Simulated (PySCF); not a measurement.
The cost of calculations on C5H9FS

C5H9FS (SMILES CC1CCC(F)S1) has 16 atoms, and is taken here as neutral and with spin multiplicity 1. An NMR calculation at the PBE0/pcSseg-1 level (171 basis functions) needed 23 s in PySCF, on 1 thread of an Intel Xeon. Every run below took under a minute.

Neighbour distances: C–S 1.81 to 1.83 Å, C–F 1.38 Å, C–C 1.52 to 1.54 Å, C–H 1.10 Å. NMR calculations, run with PySCF 2.14.0 (with in-house routines). Settings: pcSseg-1 (171 functions); density fitting. Each one ran with 1 thread of an Intel Xeon.

Method  Mean C shielding (ppm)  Mean H shielding (ppm)  HOMO–LUMO gap (eV)  Wall time  Notes
B97-D   124.8                   28.89                   5.40                38 s
PBE0    131.9                   28.75                   7.68                23 s       continuum solvent, chloroform

No ratio is drawn from the two times, since the runs differ in settings.

Each time is the wall time of a single run on a shared host, where other jobs can slow it. The results hold for the settings shown, and need not be converged.
